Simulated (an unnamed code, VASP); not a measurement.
The cost of calculations on GeBi

The system is a crystal of composition GeBi. A relaxation of cell and atoms at the r²SCAN level (4 atoms, 5×5×3 k mesh) finished in 56 s in the unnamed code, on 1 thread of an Arm Neoverse V1.

Starting cell: 4 atoms, space group P6_3/mmc, edges of 4.216, 4.216 and 5.657 Å, angles of 90°, 90° and 60°, 21.77 Å³ per atom. Relaxation of cell and atoms, run with the unnamed code. Settings: plane waves to 500 eV with PAW; a 5×5×3 k mesh; no spin polarisation. r²SCAN took 56 s on 1 thread of an Arm Neoverse V1. Result: relaxed volume 27.68 Å³/atom, no gap.

Starting cell: 4 atoms, space group P6_3/mmc, edges of 4.542, 4.542 and 6.291 Å, angles of 90°, 90° and 120°, 28.10 Å³ per atom. Relaxation of cell and atoms, computed with VASP 6.6.1. Settings: plane waves to 500 eV with PAW (Bi_d, Ge_d); a 12×12×8 k mesh; no spin polarisation; PBE, with 1 MPI rank on an Intel Xeon. Result: relaxed volume 28.31 Å³/atom, no gap.

The r²SCAN run was launched with:
    dft run input.yaml --threads 1 --pin off --max-ram 2560MiB --backend cpu --events-out ev --progress --plain --runs-dir out

Times are wall-clock times, each measured once on a shared host, where other jobs can slow it. The unnamed code was a development build of December 2026, and later builds may differ in speed. Results belong to these settings; their convergence is not shown here.
